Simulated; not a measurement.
# Timings for Mg7CdTe8: PBEsol and HSE06

The system is a periodic cell of composition Mg7CdTe8. A run at the HSE06 level (96 atoms, 1×1×1 shifted k mesh) took 3.9 min, on one NVIDIA GB300 GPU and 8 threads of an Arm Neoverse V2.

Cell: 96 atoms, space group P1, edges of 13.678, 15.806 and 14.866 Å, angles of 90°, 33.48 Å³ per atom. Single point with forces, populations and analysis of states, run with an electronic-structure code. Settings: plane waves to 420 eV with PAW; a 1×1×1 shifted k mesh; no spin polarisation; symmetry off. HSE06 took 3.9 min on one NVIDIA GB300 GPU and 8 threads of an Arm Neoverse V2. Result: gap 3.69 eV, largest force 0.131 eV/Å.

Starting cell: 96 atoms, space group P1, edges of 13.692, 15.810 and 14.851 Å, angles of 90°, 33.49 Å³ per atom. Relaxation of the atoms and part of the cell, computed with an electronic-structure code. Further output: populations. Settings: plane waves to 420 eV with PAW; a 1×1×1 shifted k mesh; no spin polarisation; symmetry off. PBEsol took 18 s on one NVIDIA GB300 GPU and 8 threads of an Arm Neoverse V2. Result: relaxed volume 33.48 Å³/atom, gap 2.73 eV.

The HSE06 run was launched with `dft run in.yaml --threads 8 --pin off --max-ram 118750MiB --runs-dir r --events-out ev --progress --plain --backend cuda --devices 0,`.

Times are wall-clock times, each measured once on a host shared with other jobs, which makes it rough. Other jobs may have used the GPU too. The times of the program are those of a development build of December 2026. Gaps are read on the k mesh, which can miss the band edges. Results belong to these settings; their convergence is not shown here.
